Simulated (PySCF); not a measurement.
Timings for C5H3FS3: OPBE, PBE0 and more

C5H3FS3 (SMILES C#CC1(F)CSC(=S)S1) has 12 atoms, and is taken here as neutral and with spin multiplicity 1. An NMR calculation at the PBE0/pcSseg-1 level (189 basis functions) took 57 s in PySCF, on 1 thread of an Arm Neoverse N1. Every run below took under five minutes.

Neighbour distances: C–S 1.62 to 1.86 Å, C–F 1.38 Å, C–C 1.20 to 1.52 Å, C–H 1.05 to 1.09 Å. NMR calculations, run with PySCF 2.14.0 (with in-house routines). Settings: density fitting. Each one ran with 1 thread of an Arm Neoverse N1.

Method     Basis                     Mean C shielding (ppm)  Mean H shielding (ppm)  HOMO–LUMO gap (eV)  Wall time  Notes
OPBE       cc-pVDZ (153 functions)   91.6                    27.99                   2.76                63 s       also field gradients and a triplet excitation
CAM-B3LYP  6-311G** (204 functions)  70.8                    28.60                   6.95                69 s
PBE0       pcSseg-1 (189 functions)  71.3                    27.97                   4.61                57 s       also field gradients and a triplet excitation

No ratio to OPBE/cc-pVDZ is drawn for CAM-B3LYP/6-311G** or PBE0/pcSseg-1, since the runs differ in settings.

Times are wall-clock times, each measured once on a shared host, where other jobs can slow it. Results belong to these settings; their convergence is not shown here.
